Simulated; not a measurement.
# Zn15GaS16: results and run times by method

The system is a supercell of composition Zn15GaS16 with a charge of −1 per cell. A run at the HSE06 level (32 atoms, 1×1×1 shifted k mesh) finished in 26 s, on 8 threads of an AMD EPYC 9R45 (Zen 5), building on an earlier run.

Cell: 32 atoms, edges of 9.429 Å, angles of 109.5°, 20.16 Å³ per atom. Single points with forces, computed with an electronic-structure code. Settings: a 1×1×1 shifted k mesh; no spin polarisation. Hardware for each run: 8 threads of an AMD EPYC 9R45 (Zen 5).
- LDA (plane waves to 420 eV with PAW (an earlier set)): 2.8 s; gap 1.41 eV, largest force 0.064 eV/Å
- PBE (plane waves to 550 eV with PAW (an earlier set)): 3.5 s; gap 1.53 eV, largest force 0.010 eV/Å
- r²SCAN (plane waves to 500 eV with PAW (an earlier set)): 4.9 s; gap 1.80 eV, largest force 0.095 eV/Å
- HSE06 (plane waves to 420 eV with PAW (an earlier set); started from an earlier run; also populations and analysis of states): 26 s; largest force 0.094 eV/Å

No ratio to PBE is drawn for r²SCAN or HSE06, since the runs differ in settings. At one k point in this cell, the results of HSE06 may be off.

The HSE06 run was launched with `dft run input.yaml --threads 8 --pin off --max-ram 19783MiB --backend cpu --events-out ev --progress --plain --runs-dir out`.

Each time is the wall time of a single run on a shared host, where other jobs can slow it. The times of the program are those of a development build of December 2026. Gaps lie between the cell's highest filled and lowest empty level on the k mesh. The 1×1×1 mesh is coarse, and a denser one would cost more. The results hold for the settings shown, and need not be converged.
